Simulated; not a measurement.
# C2H6BLi: results and run times by method

C2H6BLi has 10 atoms, and is taken here as neutral and with spin multiplicity 1. A run at the r²SCAN-D4/def2-SVP level (81 basis functions) finished in 3.3 s, on 1 thread of an Intel Xeon at 2.5 GHz (Skylake/Cascade Lake). Every run below took under ten seconds.

Neighbour distances include: B–C 1.48 to 1.61 Å, Li–C 1.99 Å, Li–B 2.20 Å, C–H 1.08 to 1.10 Å. Single points, computed with an electronic-structure code. Each one ran with 1 thread of an Intel Xeon at 2.5 GHz (Skylake/Cascade Lake).
- r²SCAN-D4 (def2-SVP, 81 functions; no search from other starts): 3.3 s; energy −112.02636 hartree
- HF (STO-3G, 26 functions): 0.28 s; energy −109.97677 hartree

No ratio is drawn from the two times, since the runs differ in settings.

The r²SCAN-D4/def2-SVP run was launched with `dft run input.yaml --threads 1 --pin off --max-ram 2610MiB --events-out events.jsonl --progress --plain --runs-dir runs`.

Each time is the wall time of a single run on a host shared with other jobs, which makes it rough. The program was a development build of December 2026, and later builds may differ in speed. Unless noted, its times include a search for a lower state from other starts. The results hold for the settings shown, and need not be converged.
